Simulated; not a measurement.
# How long does CCSD(T) take for C5H2BrNSe?

C5H2BrNSe (SMILES N#Cc1c[se]cc1Br) has 10 atoms, and is taken here as neutral and with spin multiplicity 1. A run at the CCSD(T)/def2-SVP level (158 basis functions) took 3.3 min, on 2 threads of an Intel Xeon at 2.5 GHz (Skylake/Cascade Lake). Every run below took under five minutes.

Neighbour distances include: C–Br 1.89 Å, C–Se 1.86 to 1.87 Å, C–N 1.16 Å, C–C 1.36 to 1.45 Å. Single points, computed with an electronic-structure code. Hardware for each run: 2 threads of an Intel Xeon at 2.5 GHz (Skylake/Cascade Lake).

| Method | Basis | Energy (hartree) | Correlation energy (hartree) | Wall time | Notes |
| --- | --- | --- | --- | --- | --- |
| MP2 | def2-TZVPP (310 functions) | −5218.76812 | −1.51220 | 65 s | 24 frozen orbitals |
| CCSD(T) | def2-SVP (158 functions) | −5217.69302 | −1.32923 | 3.3 min | 24 frozen orbitals |

No ratio is drawn from the two times, since the runs differ in settings.

Another geometry was used too. Neighbour distances include: C–Br 1.89 Å, C–Se 1.84 to 1.85 Å, C–N 1.15 Å, C–C 1.36 to 1.43 Å. Single point, run with an electronic-structure code. Settings: def2-SVP (158 functions); no search from other starts. r²SCAN-D4 took 6.3 s on 2 threads of an Intel Xeon at 2.5 GHz (Skylake/Cascade Lake). Result: energy −5221.21852 hartree, HOMO–LUMO gap 4.02 eV.

The CCSD(T)/def2-SVP run was launched with `dft run input.yaml --threads 2 --pin off --max-ram 5220MiB --events-out events.jsonl --progress --plain --runs-dir runs`.

Times are wall-clock times, each measured once on a host shared with other jobs, which makes it rough. The times of the program are those of a development build of December 2026. Unless noted, its times include a search for a lower state from other starts. The results hold for the settings shown, and need not be converged.
